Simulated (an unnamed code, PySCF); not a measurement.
C3H6GeO at 8 levels of theory: results, times and hardware

C3H6GeO (SMILES C=[CH][GeH2][CH]=O) has 11 atoms, and is taken here as neutral and with spin multiplicity 1.

Neighbour distances include: Ge–C 1.94 to 2.01 Å, C–O 1.20 Å, C–C 1.34 Å, Ge–H 1.54 Å. NMR calculations, computed with PySCF 2.14.0 (with in-house routines). Settings: pcSseg-2 (291 functions); density fitting. Each run used 1 thread of an Arm Neoverse V1.

Method   Mean C shielding (ppm)  Mean H shielding (ppm)  HOMO–LUMO gap (eV)  Wall time
KT3      17.0                    24.79                   3.07                53 s
PBE      0.9                     24.33                   2.84                54 s
B3LYP    −0.1                    24.68                   4.87                40 s
LC-ωPBE  2.9                     24.58                   10.36               68 s
PBE0     4.7                     24.47                   5.32                39 s

With matching settings and hardware, PBE0 took about 0.72 times as long as PBE. A ratio under one can come from fewer iterations or a quieter host.

Another geometry was used too. Neighbour distances include: Ge–C 1.94 to 2.02 Å, C–O 1.21 Å, C–C 1.34 Å, Ge–H 1.55 Å. Single points, computed with the unnamed code. Each run used 2 threads of an Intel Xeon at 2.7 GHz.

Method   Basis                       Energy (hartree)  Correlation energy (hartree)  Notes
MP2      def2-TZVPP (256 functions)  −2268.31479       −0.96749                      13 frozen orbitals
CCSD(T)  def2-SVP (118 functions)    −2267.73426       −0.87427                      13 frozen orbitals

Another geometry was used too. Neighbour distances include: Ge–C 1.95 to 2.00 Å, C–O 1.20 Å, C–C 1.32 Å, Ge–H 1.51 Å. Single point, computed with the unnamed code. Settings: def2-SVP (118 functions); no search from other starts. r²SCAN-D4 result: energy −2269.56900 hartree.

The CCSD(T)/def2-SVP run was launched with:
    dft run input.yaml --threads 2 --pin off --max-ram 4350MiB --events-out events.jsonl --progress --plain --runs-dir runs

Each time is the wall time of a single run on a shared host, where other jobs can slow it. The results hold for the settings shown, and need not be converged.
